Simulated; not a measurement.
# MgAl36N36: results and run times by method

The system is a supercell of composition MgAl36N36 with a charge of +2 per cell. A run at the HSE06 level (73 atoms, 1×1×1 shifted k mesh) needed 29 s, on 8 threads of an AMD EPYC 9R45 (Zen 5), building on an earlier run. Every run below took under a minute.

Cell: 73 atoms, edges of 9.389, 9.389 and 10.035 Å, angles of 90°, 90° and 120°, 10.49 Å³ per atom. Single points with forces, run with an electronic-structure code. Settings: no spin polarisation. Hardware for each run: 8 threads of an AMD EPYC 9R45 (Zen 5).

| Method | Basis | k mesh | Gap (eV) | Largest force (eV/Å) | Wall time | Notes |
| --- | --- | --- | --- | --- | --- | --- |
| PBE | PAW (an earlier set), 420 eV | 2×2×2 shifted | 4.77 | 0.073 | 7.8 s | started from an earlier run; also populations and analysis of states |
| r²SCAN | PAW (an earlier set), 500 eV | 1×1×1 shifted | 5.88 | 0.161 | 4.1 s |  |
| HSE06 | PAW (an earlier set), 420 eV | 1×1×1 shifted | 6.60 | 0.171 | 29 s | started from an earlier run; also populations and analysis of states |

No ratio to PBE is drawn for r²SCAN or HSE06, since the runs differ in settings.

The HSE06 run was launched with `dft run input.yaml --threads 8 --pin off --max-ram 19783MiB --backend cpu --events-out ev --progress --plain --runs-dir out`.

Times are wall-clock times, each measured once on a shared host, where other jobs can slow it. The times of the program are those of a development build of December 2026. Gaps lie between the cell's highest filled and lowest empty level on the k mesh. The 1×1×1 mesh is coarse, and a denser one would cost more. Results belong to these settings; their convergence is not shown here.
